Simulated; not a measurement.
# How long does CCSD(T) take for K2H2O2?

K2H2O2 has 6 atoms, and is taken here as neutral and with spin multiplicity 1. A run at the CCSD(T)/def2-TZVPP level (156 basis functions) needed 26 s, on 4 threads of an Arm Neoverse V1, building on an earlier run. Every run below took under a minute.

Neighbour distances: K–K 3.47 Å, K–O 2.45 Å, O–H 0.96 Å. Single points, run with an electronic-structure code. Settings: no search from other starts; started from an earlier run. Each run used 4 threads of an Arm Neoverse V1.

| Method | Basis | Energy (hartree) | Correlation energy (hartree) | HOMO–LUMO gap (eV) | Wall time | Notes |
| --- | --- | --- | --- | --- | --- | --- |
| LDA | def2-TZVP (140 functions) | −1347.11885 | – | 3.24 | 0.75 s |  |
| PBE-D4 | def2-TZVP (140 functions) | −1351.07894 | – | 2.99 | 1.3 s |  |
| B97M-V | def2-TZVP (140 functions) | −1351.31428 | – | 3.38 | 6.0 s |  |
| r²SCAN-D4 | def2-TZVP (140 functions) | −1351.52691 | – | 3.79 | 2.5 s |  |
| HF | def2-TZVP (140 functions) | −1349.34904 | – | 9.92 | 0.65 s |  |
| HSE06-D4 | def2-TZVP (140 functions) | −1351.14330 | – | 4.29 | 1.7 s |  |
| ωB97M-V | def2-TZVP (140 functions) | −1351.57644 | – | 7.89 | 7.0 s |  |
| ωB97X-V | def2-TZVP (140 functions) | −1351.45521 | – | 8.45 | 5.0 s |  |
| B2PLYP | def2-TZVP (140 functions) | −1351.27799 | – | – | 2.8 s | 12 frozen orbitals |
| MP2 | def2-TZVP (140 functions) | −1350.19956 | −0.85050 | – | 1.0 s | 12 frozen orbitals |
| RPA@PBE | def2-TZVP (140 functions) | −1350.58883 | −1.27667 | – | 2.5 s | 12 frozen orbitals |
| CCSD(T) | def2-TZVPP (156 functions) | −1350.25388 | −0.90188 | – | 26 s | 12 frozen orbitals |

No ratio to PBE-D4/def2-TZVP is drawn for the higher levels, because of different settings or a start from an earlier run.

The CCSD(T)/def2-TZVPP run was launched with `dft run in.yaml --threads 4 --pin off --events-out ev --progress --plain --max-ram 3916MiB`.

Times are wall-clock times, each measured once on a host shared with other jobs, which makes it rough. The times of the program are those of a development build of December 2026. Results belong to these settings; their convergence is not shown here.
